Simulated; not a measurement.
# What PBE and HSE06 cost for LiAl47N48H

The system is a supercell of composition LiAl47N48H with a charge of +1 per cell. A run at the HSE06 level (97 atoms, 1×1×1 shifted k mesh) needed 92 s, on 8 threads of an AMD EPYC 9R45 (Zen 5), building on an earlier run. Every run below took under five minutes.

Cell: 97 atoms, edges of 10.842, 10.842 and 10.035 Å, angles of 90°, 90° and 120°, 10.53 Å³ per atom. Single points with forces, run with an electronic-structure code. Settings: no spin polarisation. Each one ran with 8 threads of an AMD EPYC 9R45 (Zen 5).
- PBE (plane waves to 420 eV with PAW (an earlier set); 2×2×2 shifted mesh; started from an earlier run; also populations and analysis of states): 14 s; gap 0.08 eV, largest force 0.066 eV/Å
- r²SCAN (plane waves to 500 eV with PAW (an earlier set); 1×1×1 shifted mesh): 8.2 s; gap 0.12 eV, largest force 0.433 eV/Å
- HSE06 (plane waves to 420 eV with PAW (an earlier set); 1×1×1 shifted mesh; started from an earlier run; also populations and analysis of states): 92 s; gap 0.43 eV, largest force 0.447 eV/Å

No ratio to PBE is drawn for r²SCAN or HSE06, since the runs differ in settings. At one k point in this cell, the results of HSE06 may be off.

The HSE06 run was launched with `dft run input.yaml --threads 8 --pin off --max-ram 18841MiB --backend cpu --events-out ev --progress --plain --runs-dir out`.

Times are wall-clock times, each measured once on a host shared with other jobs, which makes it rough. The times of the program are those of a development build of December 2026. Gaps lie between the cell's highest filled and lowest empty level on the k mesh. Results belong to these settings; their convergence is not shown here.
